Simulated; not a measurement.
# What PBE and CCSD(T) cost for CHBSe

CHBSe has 4 atoms, and is taken here as neutral and with spin multiplicity 1. A run at the CCSD(T)/def2-TZVPP level (124 basis functions) finished in 19 s, on 2 threads of an Arm Neoverse V1.

Neighbour distances: C–Se 1.71 Å, B–Se 2.11 Å, B–H 1.22 Å. Single points, computed with an electronic-structure code. Settings: def2-TZVPP (124 functions). Each one ran with 2 threads of an Arm Neoverse V1.

| Method | Energy (hartree) | Correlation energy (hartree) | HOMO–LUMO gap (eV) | Wall time | Notes |
| --- | --- | --- | --- | --- | --- |
| PBE-D4 | −2464.42907 | – | – | 1.6 s |  |
| r²SCAN-D4 | −2464.81697 | – | – | 3.7 s |  |
| B3LYP-D4 | −2464.91394 | – | – | 1.6 s |  |
| PBE0-D4 | −2464.49356 | – | 2.68 | 1.4 s |  |
| ωB97M-V | −2464.69710 | – | – | 6.0 s |  |
| CCSD(T) | −2463.29123 | −0.57212 | – | 19 s | 11 frozen orbitals |

With matching settings and hardware, r²SCAN-D4 took about 2.3 times as long as PBE-D4, ωB97M-V about 3.8 times and CCSD(T) about 12 times.

The CCSD(T) run was launched with `dft run in.yaml --threads 2 --pin off --events-out ev --progress --plain --max-ram 4352MiB`.

Times are wall-clock times, each measured once on a shared host, where other jobs can slow it. The times of the program are those of a development build of December 2026. Unless noted, its times include a search for a lower state from other starts. The results hold for the settings shown, and need not be converged.
